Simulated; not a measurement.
# What PBE and CCSD(T) cost for CH8AlBGe

CH8AlBGe (SMILES [CH3][GeH2][BH][AlH2]) has 12 atoms, and is taken here as neutral and with spin multiplicity 1. A run at the CCSD(T)/def2-TZVPP level (264 basis functions) finished in 3.9 min, on 4 threads of an Arm Neoverse V1. Every run below took under five minutes.

Neighbour distances include: Ge–C 1.96 Å, B–Ge 2.06 Å, Al–B 2.10 Å, Ge–H 1.55 Å. Single points, run with an electronic-structure code. Hardware for each run: 4 threads of an Arm Neoverse V1.

| Method | Basis | Energy (hartree) | Correlation energy (hartree) | HOMO–LUMO gap (eV) | Dipole (D) | Wall time | Notes |
| --- | --- | --- | --- | --- | --- | --- | --- |
| PBE-D4 | def2-TZVPP (264 functions) | −2386.60371 | – | 2.46 | 1.14 | 3.4 s | also forces |
| r²SCAN-D4 | def2-TZVPP (264 functions) | −2387.08300 | – | 2.95 | 1.15 | 7.0 s | also forces |
| B3LYP-D4 | def2-TZVPP (264 functions) | −2387.26521 | – | 4.15 | 1.14 | 7.0 s | also forces |
| PBE0-D4 | def2-TZVPP (264 functions) | −2386.70295 | – | 4.49 | – | 4.4 s |  |
| ωB97X-V | def2-TZVPP (264 functions) | −2386.92158 | – | 8.93 | – | 12 s |  |
| B2PLYP | def2-TZVPP (264 functions) | −2386.60592 | – | – | – | 8.0 s | 16 frozen orbitals |
| MP2 | def2-QZVPP (513 functions) | −2385.42783 | −0.90684 | – | – | 36 s | 16 frozen orbitals |
| CCSD(T) | def2-TZVPP (264 functions) | −2385.16883 | −0.69974 | – | – | 3.9 min | 16 frozen orbitals |

On like hardware and at like settings, r²SCAN-D4/def2-TZVPP took about 2.1 times as long as PBE-D4/def2-TZVPP, and B3LYP-D4/def2-TZVPP about 2.1 times. No ratio to PBE-D4/def2-TZVPP is drawn for the other higher levels, since the runs differ in settings.

The CCSD(T)/def2-TZVPP run was launched with `dft run in.yaml --threads 4 --pin off --events-out ev --progress --plain --max-ram 10444MiB`.

Each time is the wall time of a single run on a host shared with other jobs, which makes it rough. The times of the program are those of a development build of December 2026. Unless noted, its times include a search for a lower state from other starts. Results belong to these settings; their convergence is not shown here.
